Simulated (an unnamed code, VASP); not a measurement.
MoPdN4H12O4 at 2 levels of theory: results, times and hardware

The system is a periodic cell of composition MoPdN4H12O4. A run at the r²SCAN level (44 atoms, 4×4×4 k mesh) took 3.2 min in the unnamed code, on 1 thread of an Intel Xeon Platinum 8259CL (Cascade Lake).

Cell: 44 atoms, space group I4_1/amd, edges of 9.535 Å, angles of 133.3°, 133.3° and 68.1°, 10.24 Å³ per atom. Single points with forces, stress, populations and field gradients, computed with the unnamed code. Settings: a 4×4×4 k mesh; no spin polarisation. Each run used 1 thread of an Intel Xeon Platinum 8259CL (Cascade Lake).

Method  Basis        Gap (eV)  Pressure (GPa)  Largest force (eV/Å)  Wall time  Notes
PBE     PAW, 420 eV  2.98      −1.4            0.819                 80 s
r²SCAN  PAW, 500 eV  3.31      −4.3            1.277                 3.2 min    also fields on a grid

No ratio is drawn from the two times, since the runs differ in settings. The forces show that the atoms are well away from equilibrium.

The cell is the same as above. Single point with forces, stress and field gradients, computed with VASP 6.6.1. Settings: plane waves to 580 eV with PAW (H, Mo_sv, N, O, Pd); a 4×4×4 k mesh; no spin polarisation. r²SCAN result: gap 3.27 eV, pressure −4.0 GPa, largest force 1.105 eV/Å.

The forces show that the atoms are well away from equilibrium.

The r²SCAN (unnamed code) run was launched with:
    dft run input.yaml --threads 1 --pin off --max-ram 2560MiB --backend cpu --events-out ev --progress --plain --runs-dir out

Times are wall-clock times, each measured once on a shared host, where other jobs can slow it. The times of the unnamed code are those of a development build of December 2026. Gaps are read on the k mesh, which can miss the band edges. The results hold for the settings shown, and need not be converged.
